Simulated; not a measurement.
# The cost of calculations on CH3NSiZn

CH3NSiZn (SMILES N#[Si][CH2][ZnH]) has 7 atoms, and is taken here as neutral and with spin multiplicity 1. A run at the r²SCAN-D4/def2-SVP level (92 basis functions) needed 1.9 s, on 2 threads of an Arm Neoverse V1. Every run below took under ten seconds.

Neighbour distances include: Zn–C 2.02 Å, Si–N 1.56 Å, Si–C 1.86 Å, Zn–H 1.52 Å. Single points, run with an electronic-structure code. Each one ran with 2 threads of an Arm Neoverse V1.

| Method | Basis | Energy (hartree) | Wall time | Notes |
| --- | --- | --- | --- | --- |
| r²SCAN-D4 | def2-SVP (92 functions) | −2162.90671 | 1.9 s | no search from other starts |
| HF | STO-3G (40 functions) | −2135.50559 | 0.87 s |  |

No ratio is drawn from the two times, since the runs differ in settings.

The r²SCAN-D4/def2-SVP run was launched with `dft run input.yaml --threads 2 --pin off --max-ram 4350MiB --events-out events.jsonl --progress --plain --runs-dir runs`.

Each time is the wall time of a single run on a shared host, where other jobs can slow it. The program was a development build of December 2026, and later builds may differ in speed. Unless noted, its times include a search for a lower state from other starts. Results belong to these settings; their convergence is not shown here.
